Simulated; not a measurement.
# What HF and r²SCAN cost for AlBSiF2

AlBSiF2 (SMILES [F][Al-]1([F])[B]=[Si+]1) has 5 atoms, and is taken here as neutral and with spin multiplicity 3, which need not be its ground state. A run at the r²SCAN-D4/def2-SVP level (78 basis functions) took 12 s, on 1 thread of an AMD EPYC (Zen 3). Every run below took under a minute.

Neighbour distances: Al–Si 2.64 Å, Al–F 1.67 to 1.68 Å, B–Si 1.85 Å, Al–B 2.01 Å. Single points, run with an electronic-structure code. Settings: unrestricted. Each one ran with 1 thread of an AMD EPYC (Zen 3).

| Method | Basis | Energy (hartree) | Wall time | Notes |
| --- | --- | --- | --- | --- |
| r²SCAN-D4 | def2-SVP (78 functions) | −755.96373 | 12 s | no search from other starts |
| HF | STO-3G (33 functions) | −744.96001 | 2.1 s |  |

No cost ratio is given, since the runs differ in settings.

The r²SCAN-D4/def2-SVP run was launched with `dft run input.yaml --threads 1 --pin off --max-ram 2610MiB --events-out events.jsonl --progress --plain --runs-dir runs`.

Times are wall-clock times, each measured once on a shared host, where other jobs can slow it. The program was a development build of December 2026, and later builds may differ in speed. Unless noted, its times include a search for a lower state from other starts. Results belong to these settings; their convergence is not shown here.
